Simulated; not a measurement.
# TlBiO2 at 3 levels of theory: results, times and hardware

The system is a crystal of composition TlBiO2. A run at the HSE06 level (4 atoms, 4×4×4 k mesh) took 13 s, on 4 threads of an Arm Neoverse V2. Every run below took under a minute.

Cell: 4 atoms, space group R-3m, edges of 6.780 Å, angles of 30.9°, 18.23 Å³ per atom. Single points with forces and stress, computed with an electronic-structure code. Settings: no spin polarisation.

| Method | Basis | k mesh | Gap (eV) | Pressure (GPa) | Largest force (eV/Å) | Wall time | Hardware | Notes |
| --- | --- | --- | --- | --- | --- | --- | --- | --- |
| PBE | PAW, 420 eV | 6×6×6 | 0.17 | 2.7 | 0.130 | 0.92 s | 4 threads, Arm Neoverse V2 |  |
| r²SCAN | PAW, 500 eV | 8×8×8 | 0.04 | 0.0 | 0.004 | 11 s | 2 threads, Arm Neoverse V1 | also bands on a path |
| HSE06 | PAW, 420 eV | 4×4×4 | 0.35 | 0.2 | 0.093 | 13 s | 4 threads, Arm Neoverse V2 |  |

No ratio to PBE is drawn for r²SCAN or HSE06, since the runs differ in hardware or settings.

The HSE06 run was launched with `dft run input.yaml --threads 4 --pin off --max-ram 3686MiB --backend cpu --events-out ev --progress --plain --runs-dir out`.

Each time is the wall time of a single run on a shared host, where other jobs can slow it. The program was a development build of December 2026, and later builds may differ in speed. Gaps are read on the k mesh, which can miss the band edges. Results belong to these settings; their convergence is not shown here.
